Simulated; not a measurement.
How long does RPA@PBE take for AlGeSi?

AlGeSi has 3 atoms, and is taken here with a charge of +1 and with spin multiplicity 3, which need not be its ground state. A run at the RPA@PBE/cc-pVTZ level (111 basis functions) needed 8.0 s, on one NVIDIA H100 GPU and 2 threads of an AMD EPYC 7R13 (Zen 3). Every run below took under five minutes.

Neighbour distances: Al–Ge 2.41 Å, Al–Si 2.35 Å. Single points, run with an electronic-structure code. Settings: unrestricted.

Method   Basis                       Energy (hartree)  Correlation energy (hartree)  Wall time  Hardware                                            Notes
LDA      cc-pVDZ (63 functions)      −2603.14172       –                             10 s       1 thread, Arm Neoverse V1
PBE      cc-pVDZ (63 functions)      −2607.91945       –                             25 s       1 thread, Arm Neoverse V1
r²SCAN   cc-pVDZ (63 functions)      −2608.43049       –                             1.8 min    1 thread, Arm Neoverse V1
HF       cc-pVDZ (63 functions)      −2605.85301       –                             19 s       1 thread, Arm Neoverse V1
B3LYP    cc-pVDZ (63 functions)      −2608.59016       –                             31 s       1 thread, Arm Neoverse V1
PBE0     cc-pVDZ (63 functions)      −2608.00654       –                             17 s       1 thread, Arm Neoverse V1
ωB97M-V  cc-pVDZ (63 functions)      −2608.35822       –                             33 s       1 thread, Arm Neoverse V1
B2PLYP   cc-pVDZ (63 functions)      −2607.84249       –                             31 s       1 thread, Arm Neoverse V1                           24 frozen orbitals
MP2      def2-TZVPP (132 functions)  −2606.04758       −0.15463                      74 s       1 thread, Arm Neoverse V2                           24 frozen orbitals
RPA@PBE  cc-pVDZ (63 functions)      −2606.15220       −0.36916                      29 s       1 thread, Arm Neoverse V1                           24 frozen orbitals
RPA@PBE  cc-pVTZ (111 functions)     −2606.30187       −0.44193                      8.0 s      1 × NVIDIA H100 + 2 threads, AMD EPYC 7R13 (Zen 3)  24 frozen orbitals

No ratio to PBE/cc-pVDZ is drawn for the higher levels, because of different hardware or settings or searches for a lower state. ⟨S²⟩ of the unrestricted determinant reaches 3.04, against 2.00 for a pure spin state.

The RPA@PBE/cc-pVTZ run was launched with:
    dft run in.yaml --threads 2 --pin off --events-out ev --progress --plain --max-ram 16896MiB --backend cuda --devices 0, --max-vram 18GiB

Each time is the wall time of a single run on a shared host, where other jobs can slow it. Other jobs may have used the GPU too. The times of the program are those of a development build of December 2026. Unless noted, its times include a search for a lower state from other starts. The results hold for the settings shown, and need not be converged.
